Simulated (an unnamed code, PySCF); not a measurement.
# C3H4FNOSi at 4 levels of theory: results, times and hardware

C3H4FNOSi (SMILES Fc1ocnc1[SiH3]) has 11 atoms, and is taken here as neutral and with spin multiplicity 1. A run at the CCSD(T)/def2-SVP level (122 basis functions) took 9.0 s in the unnamed code, on 2 threads of an Intel Xeon 6975P-C (Granite Rapids).

Neighbour distances include: Si–C 1.88 Å, C–F 1.31 Å, C–O 1.34 to 1.37 Å, C–N 1.29 to 1.41 Å. Single points, computed with the unnamed code. Each one ran with 2 threads of an Intel Xeon 6975P-C (Granite Rapids).

| Method | Basis | Energy (hartree) | Correlation energy (hartree) | Wall time | Notes |
| --- | --- | --- | --- | --- | --- |
| MP2 | def2-TZVPP (284 functions) | −634.98589 | −1.26026 | 6.3 s | 11 frozen orbitals |
| CCSD(T) | def2-SVP (122 functions) | −634.29293 | −1.07915 | 9.0 s | 11 frozen orbitals |

No cost ratio is given, since the runs differ in settings.

Another geometry was used too. Neighbour distances include: Si–C 1.88 Å, C–F 1.32 Å, C–O 1.35 Å, C–N 1.29 to 1.38 Å. NMR calculation, computed with PySCF 2.14.0 (with in-house routines). Settings: pcSseg-1 (146 functions); density fitting; PBE0. Result: mean C shielding 43.3 ppm, mean H shielding 26.47 ppm, HOMO–LUMO gap 6.97 eV.

Neighbour distances include: Si–C 1.88 Å, C–F 1.32 Å, C–O 1.35 Å, C–N 1.29 to 1.38 Å. Single point, computed with the unnamed code. Settings: def2-SVP (122 functions); no search from other starts. r²SCAN-D4 took 1.5 s on 2 threads of an Intel Xeon 6975P-C (Granite Rapids). Result: energy −635.44577 hartree, HOMO–LUMO gap 5.23 eV.

The CCSD(T)/def2-SVP run was launched with `dft run input.yaml --threads 2 --pin off --max-ram 5220MiB --events-out events.jsonl --progress --plain --runs-dir runs`.

Each time is the wall time of a single run on a host shared with other jobs, which makes it rough. The times of the unnamed code are those of a development build of December 2026. Unless noted, its times include a search for a lower state from other starts. Results belong to these settings; their convergence is not shown here.
